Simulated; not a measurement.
Timings for BSi2H6OF: PBE, CCSD(T) and more

BSi2H6OF (SMILES B[Si](O)(F)[SiH3]) has 11 atoms, and is taken here as neutral and with spin multiplicity 1. A run at the CCSD(T)/def2-TZVPP level (261 basis functions) took 2.9 min, on 4 threads of an Arm Neoverse V1.

Neighbour distances include: Si–Si 2.37 Å, Si–F 1.61 Å, Si–O 1.64 Å, B–Si 2.00 Å. Single points, computed with an electronic-structure code. Each one ran with 4 threads of an Arm Neoverse V1.

Method     Basis                       Energy (hartree)  Correlation energy (hartree)  HOMO–LUMO gap (eV)  Dipole (D)  Wall time  Notes
PBE-D4     def2-TZVPP (261 functions)  −782.16406        –                             2.65                1.01        2.8 s      also forces
r²SCAN-D4  def2-TZVPP (261 functions)  −782.53741        –                             3.20                1.00        5.5 s      also forces
PBE0-D4    def2-TZVPP (261 functions)  −782.23178        –                             4.78                –           3.2 s
ωB97M-V    def2-TZVPP (261 functions)  −782.57172        –                             8.73                0.93        13 s       also forces
ωB97X-V    def2-TZVPP (261 functions)  −782.53168        –                             9.22                –           9.0 s
B2PLYP     def2-TZVPP (261 functions)  −782.31539        –                             –                   –           6.0 s      13 frozen orbitals
MP2        def2-QZVPP (491 functions)  −781.46301        −0.89833                      –                   –           22 s       13 frozen orbitals
CCSD(T)    def2-TZVPP (261 functions)  −781.44517        −0.90850                      –                   –           2.9 min    13 frozen orbitals

On like hardware and at like settings, r²SCAN-D4/def2-TZVPP took about 2.0 times as long as PBE-D4/def2-TZVPP, and ωB97M-V/def2-TZVPP about 4.5 times. No ratio to PBE-D4/def2-TZVPP is drawn for the other higher levels, since the runs differ in settings.

The CCSD(T)/def2-TZVPP run was launched with:
    dft run in.yaml --threads 4 --pin off --events-out ev --progress --plain --max-ram 10444MiB

Each time is the wall time of a single run on a shared host, where other jobs can slow it. The times of the program are those of a development build of December 2026. Unless noted, its times include a search for a lower state from other starts. The results hold for the settings shown, and need not be converged.
